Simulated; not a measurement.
# Timings for C2H4Cu: PBE, CCSD(T) and more

C2H4Cu (SMILES C=C.[Cu+]) has 7 atoms, and is taken here with a charge of +1 and with spin multiplicity 1. A run at the CCSD(T)/def2-TZVPPD level (209 basis functions) took 10 s, on 4 threads of an Arm Neoverse V1.

Neighbour distances: C–C 1.36 Å, C–H 1.09 Å. No bond of normal length joins Cu and C2H4, which come within 3.12 Å. Single points, run with an electronic-structure code. Settings: def2-TZVPPD (209 functions). Each one ran with 4 threads of an Arm Neoverse V1.

| Method | Energy (hartree) | Correlation energy (hartree) | HOMO–LUMO gap (eV) | Wall time | Notes |
| --- | --- | --- | --- | --- | --- |
| PBE-D4 | −1718.49436 | – | – | 1.6 s |  |
| r²SCAN-D4 | −1718.77756 | – | – | 3.4 s |  |
| B3LYP-D4 | −1718.91674 | – | – | 2.7 s |  |
| PBE0-D4 | −1718.51229 | – | 4.36 | 2.7 s |  |
| ωB97M-V | −1718.72191 | – | – | 7.5 s |  |
| CCSD(T) | −1717.56348 | −0.78500 | – | 10 s | 11 frozen orbitals |

With matching settings and hardware, r²SCAN-D4 took about 2.1 times as long as PBE-D4, ωB97M-V about 4.7 times and CCSD(T) about 6.2 times.

The CCSD(T) run was launched with `dft run in.yaml --threads 4 --pin off --events-out ev --progress --plain --max-ram 9574MiB`.

Each time is the wall time of a single run on a shared host, where other jobs can slow it. The times of the program are those of a development build of December 2026. Unless noted, its times include a search for a lower state from other starts. The results hold for the settings shown, and need not be converged.
